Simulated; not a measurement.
# GaH2O2F at 5 levels of theory: results, times and hardware

GaH2O2F has 6 atoms, and is taken here with a charge of −1 and with spin multiplicity 2. A run at the MP2/def2-SVP level (84 basis functions) took 1.6 s, on 1 thread of an Arm Neoverse V2.

Neighbour distances: Ga–F 1.83 Å, Ga–O 1.86 to 1.87 Å, O–H 0.97 Å. Single points, run with an electronic-structure code. Settings: def2-SVP (84 functions); unrestricted. Each run used 1 thread of an Arm Neoverse V2.

| Method | Energy (hartree) | Correlation energy (hartree) | Wall time | Notes |
| --- | --- | --- | --- | --- |
| PBE | −2175.47010 | – | 3.3 s |  |
| r²SCAN | −2175.89676 | – | 8.7 s |  |
| HF | −2173.23092 | – | 1.4 s |  |
| B3LYP | −2176.06264 | – | 4.2 s |  |
| MP2 | −2174.00592 | −0.77500 | 1.6 s | 12 frozen orbitals |

No ratio to PBE is drawn for r²SCAN, B3LYP or MP2, because of searches for a lower state.

The MP2 run was launched with `dft run in.yaml --threads 1 --pin off --max-ram 3480MiB --events-out events.jsonl --progress --plain --runs-dir runs`.

Times are wall-clock times, each measured once on a shared host, where other jobs can slow it. The times of the program are those of a development build of December 2026. Unless noted, its times include a search for a lower state from other starts. The results hold for the settings shown, and need not be converged.
